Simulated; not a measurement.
# How long does PBE0 take for Si7F2?

Si7F2 has 9 atoms, and is taken here with a charge of −1 and with spin multiplicity 2. A run at the PBE0-D4/def2-SVP level (154 basis functions) took 7.0 s, on 4 threads of an AMD EPYC 7B13 (Zen 3), building on an earlier run. Every run below took under ten seconds.

Neighbour distances: Si–Si 2.26 to 2.66 Å, Si–F 1.70 Å. Single points, computed with an electronic-structure code. Settings: def2-SVP (154 functions); unrestricted; no search from other starts; started from an earlier run. Hardware for each run: 4 threads of an AMD EPYC 7B13 (Zen 3).
- PBE-D4: 3.9 s; energy −2224.33978 hartree
- PBE0-D4: 7.0 s; energy −2224.49739 hartree

No cost ratio is given, because of a start from an earlier run.

The PBE0-D4 run was launched with `dft run in.yaml --threads 4 --pin off --events-out ev --progress --plain --max-ram 4787MiB`.

Times are wall-clock times, each measured once on a host shared with other jobs, which makes it rough. The program was a development build of December 2026, and later builds may differ in speed. The results hold for the settings shown, and need not be converged.
